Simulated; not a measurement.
# SiH4SO: results and run times by method

SiH4SO has 7 atoms, and is taken here as neutral and with spin multiplicity 1. A run at the CCSD(T)/def2-TZVPP level (171 basis functions) took 33 s, on 2 threads of an Arm Neoverse V1. Every run below took under a minute.

Neighbour distances: Si–S 2.51 Å, Si–O 1.53 Å, S–H 1.35 Å, Si–H 1.49 Å. Single points, computed with an electronic-structure code. Hardware for each run: 2 threads of an Arm Neoverse V1.

| Method | Basis | Energy (hartree) | Correlation energy (hartree) | HOMO–LUMO gap (eV) | Wall time | Notes |
| --- | --- | --- | --- | --- | --- | --- |
| LDA | def2-TZVPP (171 functions) | −762.27117 | – | – | 1.6 s |  |
| PBE-D4 | def2-TZVPP (171 functions) | −764.97073 | – | – | 1.9 s |  |
| B97M-V | def2-TZVPP (171 functions) | −765.16886 | – | – | 9.5 s |  |
| r²SCAN-D4 | def2-TZVPP (171 functions) | −765.27926 | – | – | 4.4 s |  |
| B3LYP-D4 | def2-TZVPP (171 functions) | −765.42107 | – | – | 3.5 s |  |
| PBE0-D4 | def2-TZVPP (171 functions) | −765.02609 | – | 6.45 | 3.4 s |  |
| ωB97M-V | def2-TZVPP (171 functions) | −765.29451 | – | – | 9.0 s |  |
| PBE-QIDH | def2-TZVPP (171 functions) | −764.84178 | – | – | 5.5 s | 11 frozen orbitals |
| MP2 | def2-QZVPP (317 functions) | −764.33313 | −0.60407 | – | 17 s | 11 frozen orbitals |
| RPA@PBE | def2-TZVPP (171 functions) | −764.59635 | −0.94184 | – | 5.5 s | 11 frozen orbitals |
| CCSD(T) | def2-TZVPP (171 functions) | −764.32021 | −0.61604 | – | 33 s | 11 frozen orbitals |

On like hardware and at like settings, PBE-QIDH/def2-TZVPP took about 2.9 times as long as PBE-D4/def2-TZVPP, RPA@PBE/def2-TZVPP about 2.9 times and CCSD(T)/def2-TZVPP about 17 times. No ratio to PBE-D4/def2-TZVPP is drawn for MP2/def2-QZVPP, since the runs differ in settings.

The CCSD(T)/def2-TZVPP run was launched with `dft run in.yaml --threads 2 --pin off --events-out ev --progress --plain --max-ram 4352MiB`.

Each time is the wall time of a single run on a host shared with other jobs, which makes it rough. The program was a development build of December 2026, and later builds may differ in speed. Unless noted, its times include a search for a lower state from other starts. Results belong to these settings; their convergence is not shown here.
